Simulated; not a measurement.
[The picture that belongs here is missing.]

Np⁸⁸⁺ (Z = 93, 5 electrons); electrons: [He] 2s2 2p1 (high spin). Computed with the in-house radial solver: scalar-relativistic Kohn-Sham, r2SCAN, spin-polarised, spherical densities, finite nucleus.

The plot shows the radial probability densities P² of 2s up, 2p up and 1s up.

Question: What does the plot show?

Answer: 1s up: outer maximum at 0.00796 bohr, ⟨r⟩ = 0.0134 bohr, 0 nodes, eigenvalue −131.0 keV; 2p up: outer maximum at 0.0395 bohr, ⟨r⟩ = 0.0505 bohr, 0 nodes, eigenvalue −29.08 keV; 2s up: outer maximum at 0.0466 bohr, ⟨r⟩ = 0.0547 bohr, 1 node, eigenvalue −32.81 keV.

Timing: the run behind this took 0.08 s (wall time) on one thread (processor not recorded).
